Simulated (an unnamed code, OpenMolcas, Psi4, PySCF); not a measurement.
# Timings for C2H2FSi: PBE and more

C2H2FSi (SMILES C#C[SiH]F) has 6 atoms, and is taken here as neutral and with spin multiplicity 2.

Neighbour distances include: Si–F 1.60 Å, Si–C 1.81 Å, C–C 1.21 Å, Si–H 1.48 Å. Single points, computed with Psi4 1.11. Settings: def2-SVPD (103 functions); unrestricted.

| Method | Energy (hartree) | Correlation energy (hartree) | Dipole (D) | Wall time | Hardware | Notes |
| --- | --- | --- | --- | --- | --- | --- |
| PBE | −466.12820 | – | 1.65 | 44 s | 1 thread, AMD EPYC 7R43 (Zen 3) | also forces |
| r²SCAN | −466.35690 | – | 1.69 | 72 s | 1 thread, Intel Xeon Platinum 8488C (Sapphire Rapids) | also forces |
| HF | −465.01180 | – | 1.99 | 4.2 s | 1 thread, Intel Xeon 6975P-C (Granite Rapids) |  |
| B3LYP | −466.49535 | – | 1.75 | 32 s | 1 thread, Intel Xeon Platinum 8488C (Sapphire Rapids) |  |
| PBE0 | −466.15805 | – | 1.76 | 29 s | 1 thread, Intel Xeon Platinum 8488C (Sapphire Rapids) |  |
| ωB97M-V | −466.39477 | – | 1.76 | 1.8 min | 1 thread, Intel Xeon 6975P-C (Granite Rapids) |  |
| DSD-PBEP86 | −465.86334 | – | – | 27 s | 1 thread, AMD EPYC 9R45 (Zen 5) | 8 frozen orbitals; density fitting for correlation |
| MP2 | −465.53789 | −0.52609 | – | 6.9 s | 1 thread, Intel Xeon 6975P-C (Granite Rapids) | 8 frozen orbitals |
| MP3 | −465.55269 | −0.54089 | – | 19 s | 1 thread, AMD EPYC 9R45 (Zen 5) | 8 frozen orbitals |
| CCSD | −465.56567 | −0.55387 | – | 3.1 min | 1 thread, Intel Xeon Platinum 8175M (Skylake) | 8 frozen orbitals |

With matching settings and hardware, MP2 took about 1.6 times as long as HF. No ratio to HF is drawn for the other higher levels, since the runs differ in hardware or settings. MP2 gives 95 % of the correlation energy of CCSD.

The geometry is the same as above. Single points, computed with the unnamed code. Settings: def2-SVPD (103 functions); unrestricted. Hardware for each run: 1 thread of an Arm Neoverse V1.

| Method | Energy (hartree) | Correlation energy (hartree) | Notes |
| --- | --- | --- | --- |
| PBE | −466.12820 | – |  |
| r²SCAN | −466.35692 | – |  |
| HF | −465.01180 | – |  |
| B3LYP | −466.49535 | – |  |
| B2PLYP | −466.20109 | – | 8 frozen orbitals |
| MP2 | −465.53789 | −0.52609 | 8 frozen orbitals |
| CCSD(T) | −465.58601 | −0.57421 | 8 frozen orbitals |

No ratio to PBE is drawn for the higher levels, because of different settings or searches for a lower state. MP2 gives 92 % of the correlation energy of CCSD(T).

The geometry is the same as above. Single points, computed with OpenMolcas 26.06. Settings: def2-SVPD (103 functions); unrestricted. Each run used 1 thread of an Intel Xeon Platinum 8259CL (Cascade Lake).

| Method | Energy (hartree) | Dipole (D) | Notes |
| --- | --- | --- | --- |
| PBE | −466.12820 | 1.65 | also forces |
| r²SCAN | −466.35693 | 1.69 |  |
| HF | −465.01180 | 1.99 | also forces |
| B3LYP | −466.49535 | 1.75 | also forces |

The geometry is the same as above. Single points, run with PySCF 2.14.0. Settings: unrestricted. Hardware for each run: 1 thread of an Arm Neoverse V1.

| Method | Basis | Energy (hartree) | Dipole (D) | Notes |
| --- | --- | --- | --- | --- |
| BLYP | aug-cc-pVDZ (114 functions) | −466.66870 | 1.60 | also forces |
| TPSS | def2-SVP (70 functions) | −466.50423 | 1.58 | also forces |
| HF | def2-SVP (70 functions) | −464.99872 | 2.11 | also forces |
| PBE0 | def2-SVP (70 functions) | −466.14312 | 1.72 | also forces |
| B2PLYP | pcseg-2 (152 functions) | −466.54095 | – | 8 frozen orbitals |

The CCSD(T)/def2-SVPD run was launched with `dft run input.yaml --threads 1 --pin off --max-ram 3480MiB --events-out events.jsonl --progress --plain --runs-dir runs`.

Each time is the wall time of a single run on a shared host, where other jobs can slow it. Results belong to these settings; their convergence is not shown here.
